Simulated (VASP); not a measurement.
# How long does HSE06 take for Si6?

The system is an interface cell of composition Si6. A run at the HSE06 level (6 atoms, 4×4×2 k mesh) finished in 13 min in VASP, with 1 MPI rank on an Intel Xeon.

Cell: 6 atoms, edges of 3.842, 3.842 and 9.403 Å, angles of 90°, 90° and 120°. Single points with forces and stress, computed with VASP 6.6.1. Settings: no spin polarisation. Hardware for each run: 1 MPI rank on an Intel Xeon.
- PBEsol (plane waves to 400 eV with PAW (Si); 6×6×3 mesh; also fields on a grid): 28 s; gap 0.57 eV, largest force 0.002 eV/Å
- r²SCAN (plane waves to 440 eV with PAW (Si); 4×4×2 mesh): 63 s; gap 0.90 eV, largest force 0.013 eV/Å
- HSE06 (plane waves to 400 eV with PAW (Si); 4×4×2 mesh; also fields on a grid): 13 min; gap 1.27 eV, largest force 0.017 eV/Å

No ratio to PBEsol is drawn for r²SCAN or HSE06, since the runs differ in settings. The times of r²SCAN and HSE06 include a first step with PBE, which took 13 s and 13 s.

Each step of the HSE06 run was launched with `mpirun -np 1 vasp_std > vasp.out`.

Times are wall-clock times, each measured once on a shared host, where other jobs can slow it. Gaps lie between the cell's highest filled and lowest empty level on the k mesh. The results hold for the settings shown, and need not be converged.
